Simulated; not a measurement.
Zn17Si16P32 at 2 levels of theory: results, times and hardware

The system is a supercell of composition Zn17Si16P32. A run at the HSE06 level (65 atoms, 1×1×1 shifted k mesh) took 18 s, on one NVIDIA GB200 GPU and 8 threads of an Arm Neoverse V2. Every run below took under a minute.

Cell: 65 atoms, edges of 10.705, 10.705 and 10.445 Å, angles of 90°, 18.41 Å³ per atom. Single points with forces, populations and analysis of states, run with an electronic-structure code. Settings: a 1×1×1 shifted k mesh; no spin polarisation; symmetry off. Each run used one NVIDIA GB200 GPU and 8 threads of an Arm Neoverse V2.

Method  Basis        Gap (eV)  Largest force (eV/Å)  Wall time
r²SCAN  PAW, 500 eV  0.50      0.159                 4.2 s
HSE06   PAW, 420 eV  –         0.350                 18 s

No ratio is drawn from the two times, since the runs differ in settings. At one k point in this cell, the results of HSE06 may be off.

The HSE06 run was launched with:
    dft run in.yaml --threads 8 --pin off --max-ram 118750MiB --runs-dir r --events-out ev --progress --plain --backend cuda --devices 0, --max-vram 170GiB

Each time is the wall time of a single run on a host shared with other jobs, which makes it rough. Other jobs may have used the GPU too. The times of the program are those of a development build of December 2026. Gaps lie between the cell's highest filled and lowest empty level on the k mesh. The results hold for the settings shown, and need not be converged.
